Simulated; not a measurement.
# How long does r²SCAN take for CaSbF5?

The system is a periodic cell of composition CaSbF5. A run at the r²SCAN level (14 atoms, 4×4×3 k mesh) finished in 1.8 min, on 1 thread of an Arm Neoverse V2. Every run below took under five minutes.

Cell: 14 atoms, space group P1, edges of 5.857, 5.908 and 8.549 Å, angles of 70°, 70.1° and 73.5°, 18.33 Å³ per atom. Single points with forces, stress, populations and field gradients, computed with an electronic-structure code. Settings: a 4×4×3 k mesh; no spin polarisation. Hardware for each run: 1 thread of an Arm Neoverse V2.
- PBE (plane waves to 420 eV with PAW): 55 s; gap 4.51 eV, pressure 0.8 GPa, largest force 0.228 eV/Å
- r²SCAN (plane waves to 500 eV with PAW): 1.8 min; gap 4.95 eV, pressure −2.0 GPa, largest force 0.543 eV/Å

No ratio is drawn from the two times, since the runs differ in settings.

The r²SCAN run was launched with `dft run input.yaml --threads 1 --pin off --max-ram 2560MiB --backend cpu --events-out ev --progress --plain --runs-dir out`.

Each time is the wall time of a single run on a host shared with other jobs, which makes it rough. The times of the program are those of a development build of December 2026. Gaps are read on the k mesh, which can miss the band edges. The results hold for the settings shown, and need not be converged.
